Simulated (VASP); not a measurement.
# How long does r²SCAN take for Be4FeAl?

The system is a crystal of composition Be4FeAl. A run at the r²SCAN level (6 atoms, 7×7×7 k mesh) took 2.9 min in VASP, with 1 MPI rank on an Intel Xeon Platinum 8259CL (Cascade Lake). Every run below took under five minutes.

Cell: 6 atoms, space group F-43m, edges of 4.222 Å, angles of 60°, 8.87 Å³ per atom. Single points with forces, stress and populations, run with VASP 6.6.1. Settings: plane waves to 520 eV with PAW (Al, Be, Fe); a 7×7×7 k mesh; spin-polarised. Each one ran with 1 MPI rank on an Intel Xeon Platinum 8259CL (Cascade Lake).
- LDA: 71 s; no gap, pressure −6.4 GPa, largest force 0.048 eV/Å, net moment 0.00 μB
- PBEsol: 70 s; no gap, pressure −0.7 GPa, largest force 0.038 eV/Å, net moment 0.82 μB
- r²SCAN: 2.9 min; no gap, pressure 0.4 GPa, largest force 0.072 eV/Å, net moment 0.93 μB

No ratio to LDA is drawn for r²SCAN, since the runs differ in settings. The time of r²SCAN includes a first step with PBE, which took 58 s.

Each step of the r²SCAN run was launched with `mpirun -np 1 vasp_std > vasp.out`.

Each time is the wall time of a single run on a shared host, where other jobs can slow it. Some runs may not have reached the lowest state. Results belong to these settings; their convergence is not shown here.
